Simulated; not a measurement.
# Timings for Ba6O5: PBE, MP2 and more

Ba6O5 has 11 atoms, and is taken here as neutral and with spin multiplicity 5, which need not be its ground state. A run at the MP2/def2-SVP level (250 basis functions) took 25 s, on 4 threads of an Arm Neoverse V1, building on an earlier run.

Neighbour distances: Ba–Ba 3.88 to 4.18 Å, Ba–O 2.36 to 2.46 Å. Single points, run with an electronic-structure code. Settings: unrestricted; no search from other starts; core potential; started from an earlier run. Hardware for each run: 4 threads of an Arm Neoverse V1.

| Method | Basis | Energy (hartree) | Correlation energy (hartree) | Wall time | Notes |
| --- | --- | --- | --- | --- | --- |
| LDA | def2-TZVP (395 functions) | −526.72261 | – | 18 s |  |
| PBE-D4 | def2-TZVP (395 functions) | −529.49585 | – | 40 s |  |
| r²SCAN-D4 | def2-TZVP (395 functions) | −529.63003 | – | 93 s |  |
| HSE06-D4 | def2-TZVP (395 functions) | −529.28185 | – | 2.3 min |  |
| PBE0-D4 | def2-TZVP (395 functions) | −529.30554 | – | 4.9 min |  |
| MP2 | def2-SVP (250 functions) | −526.67956 | −1.67723 | 25 s | 5 frozen orbitals |

No ratio to PBE-D4/def2-TZVP is drawn for the higher levels, because of different settings or a start from an earlier run.

The MP2/def2-SVP run was launched with `dft run in.yaml --threads 4 --pin off --events-out ev --progress --plain --max-ram 6963MiB`.

Times are wall-clock times, each measured once on a shared host, where other jobs can slow it. The program was a development build of December 2026, and later builds may differ in speed. Results belong to these settings; their convergence is not shown here.
